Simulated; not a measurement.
AlPNH7 at 2 levels of theory: results, times and hardware

AlPNH7 has 10 atoms, and is taken here as neutral and with spin multiplicity 1. A geometry optimisation at the B3LYP-D4/def2-SVP level (85 basis functions) needed 24 s, on 2 threads of an Arm Neoverse V2.

Neighbour distances at the start: Al–N 1.87 Å, P–H 1.40 to 1.44 Å, Al–H 1.58 Å, N–H 1.02 Å. No bond of normal length joins AlNH4 and PH3, which come within 2.33 Å. Geometry optimisation, run with an electronic-structure code. Settings: def2-SVP (85 functions). B3LYP-D4 took 24 s on 2 threads of an Arm Neoverse V2. Result: energy −642.57527 hartree, dipole 1.40 D.

Neighbour distances at the start: Al–N 1.87 Å, P–H 1.42 to 1.43 Å, Al–H 1.59 Å, N–H 1.01 Å. No bond of normal length joins AlNH4 and PH3, which come within 2.27 Å. Geometry optimisation, run with an electronic-structure code. Settings: 6-31G* (67 functions). r²SCAN-D4 took 86 s on 1 thread of an Intel Xeon at 2.6 GHz (Ice Lake). Result: energy −642.62108 hartree, dipole 3.62 D.

The B3LYP-D4/def2-SVP run was launched with:
    dft run input.yaml --threads 2 --pin off --max-ram 3072MiB --backend cpu --events-out ev --progress --plain --runs-dir out

Each time is the wall time of a single run on a shared host, where other jobs can slow it. The program was a development build of December 2026, and later builds may differ in speed. Unless noted, its times include a search for a lower state from other starts. Results belong to these settings; their convergence is not shown here.
